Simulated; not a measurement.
# Mo19Te35: results and run times by method

The system is a supercell of composition Mo19Te35 with a charge of +1 per cell. A run at the HSE06 level (54 atoms, 1×1×1 shifted k mesh) took 2.5 min, on one NVIDIA H100 GPU and 2 threads of an AMD EPYC 7R13 (Zen 3), building on an earlier run. Every run below took under five minutes.

Cell: 54 atoms, edges of 10.419, 10.419 and 13.773 Å, angles of 90°, 90° and 120°, 23.98 Å³ per atom. Single points with forces, computed with an electronic-structure code. Settings: spin-polarised; total moment held. Each one ran with one NVIDIA H100 GPU and 2 threads of an AMD EPYC 7R13 (Zen 3).

| Method | Basis | k mesh | Gap (eV) | Largest force (eV/Å) | Net moment (μB) | Wall time | Notes |
| --- | --- | --- | --- | --- | --- | --- | --- |
| LDA | PAW (an earlier set), 420 eV | 1×1×1 shifted | 0.16 | 0.775 | 1.00 | 15 s |  |
| PBE | PAW (an earlier set), 420 eV | 2×2×2 shifted | 0.14 | 0.154 | 1.00 | 58 s | started from an earlier run; also populations, field gradients and analysis of states |
| r²SCAN | PAW (an earlier set), 500 eV | 1×1×1 shifted | 0.36 | 0.401 | 1.00 | 42 s |  |
| HSE06 | PAW (an earlier set), 420 eV | 1×1×1 shifted | – | 0.725 | – | 2.5 min | started from an earlier run; also populations, field gradients and analysis of states |

No ratio to PBE is drawn for r²SCAN or HSE06, since the runs differ in settings. At one k point in this cell, the results of HSE06 may be off. A busy host probably lengthened the run of r²SCAN.

Each time is the wall time of a single run on a host shared with other jobs, which makes it rough. Other jobs may have used the GPU too. The times of the program are those of a development build of December 2026. With spin, its times can include a search for a lower state. Gaps lie between the cell's highest filled and lowest empty level on the k mesh. Results belong to these settings; their convergence is not shown here.
